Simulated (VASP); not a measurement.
K3MoReO8: results and run times by method

The system is a crystal of composition K3MoReO8. A run at the r²SCAN level (13 atoms, 4×4×4 k mesh) took 44 min in VASP, with 1 MPI rank on an AMD EPYC 7R13 (Zen 3).

Cell: 13 atoms, space group R3m, edges of 7.885 Å, angles of 44.9°, 17.11 Å³ per atom. Single points with forces, stress and field gradients, run with VASP 6.6.1. Settings: a 4×4×4 k mesh; no spin polarisation. Hardware for each run: 1 MPI rank on an AMD EPYC 7R13 (Zen 3).

Method  Basis                             Gap (eV)  Pressure (GPa)  Largest force (eV/Å)  Wall time
PBE     PAW (K_sv, Mo_sv, O, Re), 520 eV  3.01      3.9             0.658                 8.6 min
r²SCAN  PAW (K_sv, Mo_sv, O, Re), 580 eV  3.29      0.3             0.227                 44 min

No ratio is drawn from the two times, since the runs differ in settings. The time of r²SCAN includes a first step with PBE, which took 8.6 min. A busy host probably lengthened the runs of PBE and r²SCAN.

Each step of the r²SCAN run was launched with:
    mpirun -np 1 vasp_std > vasp.out

Times are wall-clock times, each measured once on a host shared with other jobs, which makes it rough. Gaps are read on the k mesh, which can miss the band edges. Results belong to these settings; their convergence is not shown here.
